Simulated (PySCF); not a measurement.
# How long does MP2 take for C2H9PSi2?

C2H9PSi2 (SMILES C=C[SiH]([SiH3])P) has 14 atoms, and is taken here as neutral and with spin multiplicity 1. A run at the MP2/3-21G level (75 basis functions) finished in 27 s in PySCF, on 1 thread of an AMD EPYC (Zen 3). Every run below took under five minutes.

Neighbour distances include: Si–P 2.25 Å, Si–Si 2.33 Å, Si–C 1.89 Å, C–C 1.32 Å. Single points, computed with PySCF 2.14.0. Each one ran with 1 thread of an AMD EPYC (Zen 3).

| Method | Basis | Energy (hartree) | Correlation energy (hartree) | HOMO–LUMO gap (eV) | Dipole (D) | Wall time | Notes |
| --- | --- | --- | --- | --- | --- | --- | --- |
| HF | def2-SVP (127 functions) | −999.20397 | – | 12.79 | 1.02 | 32 s | also forces |
| B3LYP | 6-31+G* (120 functions) | −1001.93853 | – | 6.17 | 0.88 | 3.3 min | also forces |
| PBE0 | def2-SVP (127 functions) | −1001.10780 | – | 6.68 | 0.88 | 2.0 min | also forces |
| MP2 | 3-21G (75 functions) | −994.62777 | −0.34865 | – | – | 27 s | 17 frozen orbitals; also forces |
| CCSD(T) | STO-3G (46 functions) | −988.46667 | −0.31257 | – | – | 6.4 s | 17 frozen orbitals |

No ratio to HF/def2-SVP is drawn for the higher levels, because of different settings or possibly different loads on the hosts. A busy host probably lengthened the run of CCSD(T)/STO-3G.

The MP2/3-21G run was launched with `OMP_NUM_THREADS=1 python calc.py`.

Each time is the wall time of a single run on a host shared with other jobs, which makes it rough. Results belong to these settings; their convergence is not shown here.
